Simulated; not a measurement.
# BeAu2 at 2 levels of theory: results, times and hardware

The system is a crystal of composition BeAu2. A run at the r²SCAN level (6 atoms, 12×12×4 k mesh) took 3.1 min, on 1 thread of an Intel Xeon Platinum 8259CL (Cascade Lake). Every run below took under five minutes.

Cell: 6 atoms, space group P4/nmm, edges of 3.043, 3.043 and 9.601 Å, angles of 90°, 14.82 Å³ per atom. Single points with forces, stress, bands on a path, DOS, Bader charges, populations and fields on a grid, run with an electronic-structure code. Settings: a 12×12×4 k mesh; no spin polarisation. Each run used 1 thread of an Intel Xeon Platinum 8259CL (Cascade Lake).
- PBE (plane waves to 420 eV with PAW): 2.2 min; no gap, pressure 0.0 GPa, largest force 0.001 eV/Å
- r²SCAN (plane waves to 500 eV with PAW): 3.1 min; no gap, pressure −2.7 GPa, largest force 0.052 eV/Å

No cost ratio is given, since the runs differ in settings.

The r²SCAN run was launched with `dft run input.yaml --threads 1 --pin off --max-ram 2560MiB --backend cpu --events-out ev --progress --plain --runs-dir out`.

Each time is the wall time of a single run on a host shared with other jobs, which makes it rough. The program was a development build of December 2026, and later builds may differ in speed. The results hold for the settings shown, and need not be converged.
